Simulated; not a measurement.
# What PBE and CCSD(T) cost for CH5Cl2Ga

CH5Cl2Ga has 9 atoms, and is taken here as neutral and with spin multiplicity 1. A run at the CCSD(T)/def2-TZVPP level (233 basis functions) took 40 s, on 8 threads of an Intel Xeon Platinum 8488C (Sapphire Rapids). Every run below took under a minute.

Neighbour distances: Ga–Cl 2.14 Å, Ga–C 1.94 Å, C–H 1.09 Å, H–H 0.75 Å. No bond of normal length joins CH3Cl2Ga and H2, which come within 2.74 Å. The geometry need not be a minimum. Single points, run with an electronic-structure code. Each run used 8 threads of an Intel Xeon Platinum 8488C (Sapphire Rapids).

| Method | Basis | Energy (hartree) | Correlation energy (hartree) | HOMO–LUMO gap (eV) | Wall time | Notes |
| --- | --- | --- | --- | --- | --- | --- |
| LDA | def2-TZVPP (233 functions) | −2880.09081 | – | – | 0.70 s |  |
| PBE-D4 | def2-TZVPP (233 functions) | −2885.78164 | – | – | 1.0 s |  |
| B97M-V | def2-TZVPP (233 functions) | −2885.90319 | – | – | 2.7 s |  |
| r²SCAN-D4 | def2-TZVPP (233 functions) | −2886.41539 | – | – | 1.6 s |  |
| HF | STO-3G (46 functions) | −2850.45865 | – | – | 0.15 s |  |
| B3LYP-D4 | def2-TZVPP (233 functions) | −2886.60824 | – | – | 1.1 s |  |
| PBE0-D4 | def2-TZVPP (233 functions) | −2885.90644 | – | 7.85 | 1.5 s |  |
| ωB97M-V | def2-TZVPP (233 functions) | −2886.32554 | – | – | 3.5 s |  |
| B2PLYP | def2-TZVPP (233 functions) | −2885.84357 | – | – | 2.7 s | 20 frozen orbitals |
| MP2 | def2-QZVPP (436 functions) | −2884.34524 | −1.10698 | – | 9.0 s | 20 frozen orbitals |
| RPA@PBE | def2-TZVPP (233 functions) | −2884.43370 | −1.32697 | – | 2.0 s | 20 frozen orbitals |
| CCSD(T) | def2-TZVPP (233 functions) | −2884.05809 | −0.88762 | – | 40 s | 20 frozen orbitals |

With matching settings and hardware, B2PLYP/def2-TZVPP took about 2.7 times as long as PBE-D4/def2-TZVPP, RPA@PBE/def2-TZVPP about 2.0 times and CCSD(T)/def2-TZVPP about 40 times. No ratio to PBE-D4/def2-TZVPP is drawn for MP2/def2-QZVPP, since the runs differ in settings.

The CCSD(T)/def2-TZVPP run was launched with `dft run in.yaml --threads 8 --pin off --events-out ev --progress --plain --max-ram 19148MiB`.

Times are wall-clock times, each measured once on a shared host, where other jobs can slow it. The program was a development build of December 2026, and later builds may differ in speed. Unless noted, its times include a search for a lower state from other starts. Results belong to these settings; their convergence is not shown here.
